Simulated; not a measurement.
# Mg63SiO64: results and run times by method

The system is a supercell of composition Mg63SiO64. A run at the HSE06 level (128 atoms, 1×1×1 k mesh) took 56 s, on one NVIDIA H100 GPU and 5 threads of an AMD EPYC 7R13 (Zen 3), building on an earlier run.

Cell: 128 atoms, edges of 12.033 Å, angles of 60°, 9.63 Å³ per atom. Single points with forces, computed with an electronic-structure code. Settings: no spin polarisation. Hardware for each run: one NVIDIA H100 GPU and 5 threads of an AMD EPYC 7R13 (Zen 3).

| Method | Basis | k mesh | Gap (eV) | Largest force (eV/Å) | Wall time | Notes |
| --- | --- | --- | --- | --- | --- | --- |
| PBE | PAW (an earlier set), 420 eV | 2×2×2 shifted | 1.49 | 0.321 | 35 s | started from an earlier run; also populations and analysis of states |
| r²SCAN | PAW (an earlier set), 500 eV | 1×1×1 | 1.91 | 0.403 | 14 s |  |
| HSE06 | PAW (an earlier set), 420 eV | 1×1×1 | 2.44 | 0.416 | 56 s | started from an earlier run; also populations and analysis of states |

No ratio to PBE is drawn for r²SCAN or HSE06, since the runs differ in settings. A busy host probably lengthened the run of r²SCAN.

Each time is the wall time of a single run on a host shared with other jobs, which makes it rough. Other jobs may have used the GPU too. The program was a development build of December 2026, and later builds may differ in speed. Gaps lie between the cell's highest filled and lowest empty level on the k mesh. Results belong to these settings; their convergence is not shown here.
